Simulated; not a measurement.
# C3H8Si2: results and run times by method

C3H8Si2 (SMILES [SiH3]C#CC[SiH3]) has 13 atoms, and is taken here as neutral and with spin multiplicity 3, which need not be its ground state. A run at the RPA@HF/def2-TZVPP level (289 basis functions) finished in 90 s, on 4 threads of an Arm Neoverse V2. Every run below took under five minutes.

Neighbour distances: Si–C 1.81 to 1.90 Å, C–C 1.21 to 1.44 Å, Si–H 1.48 to 1.49 Å, C–H 1.10 Å. Single points, computed with an electronic-structure code. Settings: unrestricted. Each run used 4 threads of an Arm Neoverse V2.
- B2GP-PLYP (cc-pVTZ-DK, 270 functions; 13 frozen orbitals; also forces): 61 s; energy −698.71289 hartree
- RPA@HF (def2-TZVPP, 289 functions; 13 frozen orbitals): 90 s; energy −696.85700 hartree, correlation energy −0.87673 hartree

No cost ratio is given, since the runs differ in settings.

The RPA@HF/def2-TZVPP run was launched with `dft run in.yaml --threads 4 --pin off --events-out ev --progress --plain --max-ram 10444MiB`.

Each time is the wall time of a single run on a host shared with other jobs, which makes it rough. The times of the program are those of a development build of December 2026. Unless noted, its times include a search for a lower state from other starts. The results hold for the settings shown, and need not be converged.
